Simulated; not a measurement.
# How long does r²SCAN take for KSiPHS?

KSiPHS (SMILES [SiH]=[P+]1[S][K-]1) has 5 atoms, and is taken here as neutral and with spin multiplicity 2. A run at the r²SCAN-D4/def2-SVP level (83 basis functions) finished in 17 s, on 1 thread of an Intel Xeon at 2.5 GHz (Skylake/Cascade Lake). Every run below took under a minute.

Neighbour distances include: K–S 2.85 Å, K–P 2.89 Å, P–S 2.01 Å, Si–P 2.18 Å. Single points, run with an electronic-structure code. Settings: unrestricted. Each one ran with 1 thread of an Intel Xeon at 2.5 GHz (Skylake/Cascade Lake).

| Method | Basis | Energy (hartree) | Wall time | Notes |
| --- | --- | --- | --- | --- |
| r²SCAN-D4 | def2-SVP (83 functions) | −1629.05800 | 17 s | no search from other starts |
| HF | STO-3G (41 functions) | −1609.29704 | 16 s |  |

No ratio is drawn from the two times, since the runs differ in settings. A busy host probably lengthened the run of HF/STO-3G.

The r²SCAN-D4/def2-SVP run was launched with `dft run input.yaml --threads 1 --pin off --max-ram 2610MiB --events-out events.jsonl --progress --plain --runs-dir runs`.

Times are wall-clock times, each measured once on a host shared with other jobs, which makes it rough. The program was a development build of December 2026, and later builds may differ in speed. Unless noted, its times include a search for a lower state from other starts. Results belong to these settings; their convergence is not shown here.
